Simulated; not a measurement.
The cost of calculations on In3Ga5N8

The system is a periodic cell of composition In3Ga5N8. A run at the HSE06 level (192 atoms, 1×1×1 k mesh) took 3.7 min, on one NVIDIA GB200 GPU and 8 threads of an Arm Neoverse V2. Every run below took under five minutes.

Cell: 192 atoms, space group P1, edges of 13.255, 17.220 and 10.759 Å, angles of 90°, 12.79 Å³ per atom. Single point with forces, populations and analysis of states, computed with an electronic-structure code. Settings: plane waves to 420 eV with PAW; a 1×1×1 k mesh; no spin polarisation. HSE06 took 3.7 min on one NVIDIA GB200 GPU and 8 threads of an Arm Neoverse V2. Result: gap 1.99 eV, largest force 0.160 eV/Å.

Starting cell: 192 atoms, space group P1, edges of 13.269, 17.237 and 10.773 Å, angles of 90°, 12.83 Å³ per atom. Relaxation of the atoms and part of the cell, run with an electronic-structure code. Further output: populations. Settings: plane waves to 420 eV with PAW; a 1×1×1 shifted k mesh; no spin polarisation. PBEsol took 12 s on one NVIDIA GB200 GPU and 8 threads of an Arm Neoverse V2. Result: relaxed volume 12.79 Å³/atom, gap 2.76 eV.

The HSE06 run was launched with:
    dft run in.yaml --threads 8 --pin off --max-ram 118750MiB --runs-dir r --events-out ev --progress --plain --backend cuda --devices 0, --max-vram 170GiB

Each time is the wall time of a single run on a host shared with other jobs, which makes it rough. Other jobs may have used the GPU too. The program was a development build of December 2026, and later builds may differ in speed. Gaps are read on the k mesh, which can miss the band edges. The results hold for the settings shown, and need not be converged.
